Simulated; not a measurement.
# What PBEsol and HSE06 cost for Al31As33

The system is a supercell of composition Al31As33 with a charge of −2 per cell. A run at the HSE06 level (64 atoms, 1×1×1 shifted k mesh) needed 34 s, on one NVIDIA GB300 GPU and 8 threads of an Arm Neoverse V2. Every run below took under a minute.

Cell: 64 atoms, edges of 11.348 Å, angles of 90°, 22.83 Å³ per atom. Single point with forces, populations and analysis of states, computed with an electronic-structure code. Settings: plane waves to 420 eV with PAW; a 1×1×1 shifted k mesh; no spin polarisation; symmetry off. HSE06 took 34 s on one NVIDIA GB300 GPU and 8 threads of an Arm Neoverse V2. Result: gap 1.05 eV, largest force 0.342 eV/Å.

Starting cell: 64 atoms, edges of 11.348 Å, angles of 90°, 22.83 Å³ per atom. Its atoms' positions may differ from those above. Relaxation of the atoms, computed with an electronic-structure code. Further output: populations. Settings: plane waves to 420 eV with PAW; a 1×1×1 shifted k mesh; no spin polarisation; symmetry off. PBEsol took 14 s on one NVIDIA GB300 GPU and 8 threads of an Arm Neoverse V2. Result: gap 0.64 eV.

The HSE06 run was launched with `dft run in.yaml --threads 8 --pin off --max-ram 118750MiB --runs-dir r --events-out ev --progress --plain --backend cuda --devices 0,`.

Each time is the wall time of a single run on a host shared with other jobs, which makes it rough. Other jobs may have used the GPU too. The program was a development build of December 2026, and later builds may differ in speed. Gaps lie between the cell's highest filled and lowest empty level on the k mesh. The results hold for the settings shown, and need not be converged.
